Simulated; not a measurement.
# B33As32 at 2 levels of theory: results, times and hardware

The system is a supercell of composition B33As32 with a charge of +3 per cell. A run at the HSE06 level (65 atoms, 1×1×1 shifted k mesh) took 27 s, on one NVIDIA GB300 GPU and 8 threads of an Arm Neoverse V2. Every run below took under a minute.

Cell: 65 atoms, edges of 9.536 Å, angles of 90°, 13.34 Å³ per atom. Single points with forces, populations and analysis of states, computed with an electronic-structure code. Settings: a 1×1×1 shifted k mesh; no spin polarisation; symmetry off. Each one ran with one NVIDIA GB300 GPU and 8 threads of an Arm Neoverse V2.

| Method | Basis | Gap (eV) | Largest force (eV/Å) | Wall time |
| --- | --- | --- | --- | --- |
| r²SCAN | PAW, 500 eV | 0.56 | 0.345 | 4.4 s |
| HSE06 | PAW, 420 eV | – | 0.211 | 27 s |

No cost ratio is given, since the runs differ in settings. At one k point in this cell, the results of HSE06 may be off.

The HSE06 run was launched with `dft run in.yaml --threads 8 --pin off --max-ram 118750MiB --runs-dir r --events-out ev --progress --plain --backend cuda --devices 0,`.

Each time is the wall time of a single run on a host shared with other jobs, which makes it rough. Other jobs may have used the GPU too. The times of the program are those of a development build of December 2026. Gaps lie between the cell's highest filled and lowest empty level on the k mesh. Results belong to these settings; their convergence is not shown here.
